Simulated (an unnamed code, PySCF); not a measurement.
# C4H9NO at 14 levels of theory: results, times and hardware

C4H9NO (SMILES CCCC(N)=O) has 15 atoms, and is taken here as neutral and with spin multiplicity 1. A run at the CCSD(T)/def2-TZVPP level (312 basis functions) took 4.3 s in the unnamed code, on one NVIDIA H100 GPU and 2 threads of an AMD EPYC 7R13 (Zen 3).

Neighbour distances include: C–O 1.21 Å, C–N 1.36 Å, C–C 1.51 to 1.52 Å, N–H 1.00 to 1.01 Å. Single points, run with the unnamed code. Each one ran with one NVIDIA H100 GPU and 2 threads of an AMD EPYC 7R13 (Zen 3).

| Method | Basis | Energy (hartree) | Correlation energy (hartree) | HOMO–LUMO gap (eV) | Dipole (D) | Wall time | Notes |
| --- | --- | --- | --- | --- | --- | --- | --- |
| LDA | def2-TZVPP (312 functions) | −285.49737 | – | 5.25 | – | 2.0 s |  |
| revPBE-D4 | def2-TZVPP (312 functions) | −287.90710 | – | 5.34 | – | 3.5 s |  |
| B97M-V | def2-TZVPP (312 functions) | −287.93417 | – | 6.15 | – | 4.4 s |  |
| r²SCAN-D4 | def2-TZVPP (312 functions) | −287.79945 | – | 5.92 | 3.58 | 2.8 s | also forces |
| HSE06-D4 | def2-TZVPP (312 functions) | −287.61720 | – | 7.25 | – | 3.6 s |  |
| PBE0-D4 | def2-TZVPP (312 functions) | −287.63377 | – | 8.04 | – | 3.3 s |  |
| r²SCANh-D4 | def2-TZVPP (312 functions) | −287.78556 | – | 6.95 | – | 4.4 s |  |
| B2PLYP | def2-TZVPP (312 functions) | −287.72057 | – | – | – | 2.9 s | 6 frozen orbitals |
| MP2 | def2-QZVPP (612 functions) | −287.37783 | −1.19800 | – | – | 4.7 s | 6 frozen orbitals |
| RPA@PBE | def2-TZVPP (312 functions) | −287.91453 | −1.81151 | – | – | 6.5 s | 6 frozen orbitals |
| CCSD(T) | def2-TZVPP (312 functions) | −287.37761 | −1.21106 | – | – | 4.3 s | 6 frozen orbitals |

No ratio to LDA/def2-TZVPP is drawn for the higher levels, because of different settings or a GPU on a shared host.

Another geometry was used too. Neighbour distances include: C–O 1.21 Å, C–N 1.36 Å, C–C 1.52 to 1.53 Å, N–H 1.00 to 1.01 Å. Single points, run with PySCF 2.14.0. Settings: 6-31G* (102 functions). Each run used 1 thread of an Intel Xeon at 2.5 GHz (Skylake/Cascade Lake).

| Method | Energy (hartree) | Correlation energy (hartree) | HOMO–LUMO gap (eV) | Dipole (D) | Notes |
| --- | --- | --- | --- | --- | --- |
| PBE | −287.46464 | – | 5.31 | 3.56 |  |
| r²SCAN | −287.66015 | – | 5.91 | 3.70 |  |
| PBE0 | −287.49844 | – | 8.12 | 3.73 |  |
| B2PLYP | −287.50528 | – | – | – | 6 frozen orbitals |
| CCSD(T) | −286.96693 | −0.92458 | – | – | 6 frozen orbitals |

The CCSD(T)/def2-TZVPP run was launched with `dft run in.yaml --threads 2 --pin off --events-out ev --progress --plain --max-ram 32768MiB --backend cuda --devices 0, --max-vram 18GiB`.

Times are wall-clock times, each measured once on a host shared with other jobs, which makes it rough. Other jobs may have used the GPU too. The unnamed code was a development build of December 2026, and later builds may differ in speed. Unless noted, its times include a search for a lower state from other starts. Results belong to these settings; their convergence is not shown here.
